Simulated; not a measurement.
# Timings for Si2AsH7: LDA, CCSD(T) and more

Si2AsH7 (SMILES [SiH3][AsH][SiH3]) has 10 atoms, and is taken here as neutral and with spin multiplicity 1. A run at the CCSD(T)/def2-TZVPP level (230 basis functions) finished in 67 s, on 4 threads of an Arm Neoverse V2. Every run below took under five minutes.

Neighbour distances: Si–As 2.36 Å, As–H 1.52 Å, Si–H 1.49 Å. Single points, run with an electronic-structure code. Each one ran with 4 threads of an Arm Neoverse V2.

| Method | Basis | Energy (hartree) | Correlation energy (hartree) | HOMO–LUMO gap (eV) | Dipole (D) | Wall time | Notes |
| --- | --- | --- | --- | --- | --- | --- | --- |
| LDA | def2-TZVPP (230 functions) | −2813.41389 | – | 5.37 | – | 1.1 s |  |
| revPBE-D4 | def2-TZVPP (230 functions) | −2818.81576 | – | 5.57 | – | 1.7 s |  |
| B97M-V | def2-TZVPP (230 functions) | −2818.53130 | – | 6.04 | – | 7.0 s |  |
| r²SCAN-D4 | def2-TZVPP (230 functions) | −2819.02921 | – | 6.09 | 0.42 | 4.0 s | also forces |
| CAM-B3LYP-D4 | def2-TZVPP (230 functions) | −2819.22745 | – | 9.49 | – | 2.8 s |  |
| HSE06-D4 | def2-TZVPP (230 functions) | −2818.56537 | – | 6.58 | – | 2.9 s |  |
| PBE0-D4 | def2-TZVPP (230 functions) | −2818.57823 | – | 7.34 | – | 2.7 s |  |
| B2PLYP | def2-TZVPP (230 functions) | −2818.46773 | – | – | – | 3.7 s | 19 frozen orbitals |
| MP2 | def2-QZVPP (439 functions) | −2817.07124 | −0.83808 | – | – | 17 s | 19 frozen orbitals |
| RPA@PBE | def2-TZVPP (230 functions) | −2817.07954 | −0.96702 | – | – | 3.7 s | 19 frozen orbitals |
| CCSD(T) | def2-TZVPP (230 functions) | −2816.77896 | −0.60893 | – | – | 67 s | 19 frozen orbitals |

With matching settings and hardware, B2PLYP/def2-TZVPP took about 3.5 times as long as LDA/def2-TZVPP, RPA@PBE/def2-TZVPP about 3.5 times and CCSD(T)/def2-TZVPP about 64 times. No ratio to LDA/def2-TZVPP is drawn for r²SCAN-D4/def2-TZVPP or MP2/def2-QZVPP, since the runs differ in settings.

The CCSD(T)/def2-TZVPP run was launched with `dft run in.yaml --threads 4 --pin off --events-out ev --progress --plain --max-ram 10444MiB`.

Times are wall-clock times, each measured once on a host shared with other jobs, which makes it rough. The times of the program are those of a development build of December 2026. Unless noted, its times include a search for a lower state from other starts. The results hold for the settings shown, and need not be converged.
